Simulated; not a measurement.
# Timings for C3H8O2Si: r²SCAN, CCSD(T) and more

C3H8O2Si (SMILES COC1([SiH3])CO1) has 14 atoms, and is taken here as neutral and with spin multiplicity 1. A run at the CCSD(T)/def2-SVP level (128 basis functions) finished in 8.1 s, on 2 threads of an Intel Xeon 6975P-C (Granite Rapids).

Neighbour distances include: Si–C 1.91 Å, C–O 1.38 to 1.43 Å, C–C 1.47 Å, Si–H 1.49 Å. Single points, run with an electronic-structure code. Each run used 2 threads of an Intel Xeon 6975P-C (Granite Rapids).

| Method | Basis | Energy (hartree) | Correlation energy (hartree) | Wall time | Notes |
| --- | --- | --- | --- | --- | --- |
| MP2 | def2-TZVPP (309 functions) | −558.06623 | −1.10218 | 6.6 s | 10 frozen orbitals |
| CCSD(T) | def2-SVP (128 functions) | −557.51682 | −0.97000 | 8.1 s | 10 frozen orbitals |

No ratio is drawn from the two times, since the runs differ in settings.

Another geometry was used too. Neighbour distances include: Si–C 1.90 Å, C–O 1.39 to 1.41 Å, C–C 1.47 Å, Si–H 1.46 Å. Single point, computed with an electronic-structure code. Settings: def2-SVP (128 functions); no search from other starts. r²SCAN-D4 took 1.2 s on 2 threads of an Intel Xeon 6975P-C (Granite Rapids). Result: energy −558.53288 hartree, HOMO–LUMO gap 6.76 eV.

The CCSD(T)/def2-SVP run was launched with `dft run input.yaml --threads 2 --pin off --max-ram 5220MiB --events-out events.jsonl --progress --plain --runs-dir runs`.

Each time is the wall time of a single run on a shared host, where other jobs can slow it. The program was a development build of December 2026, and later builds may differ in speed. Unless noted, its times include a search for a lower state from other starts. Results belong to these settings; their convergence is not shown here.
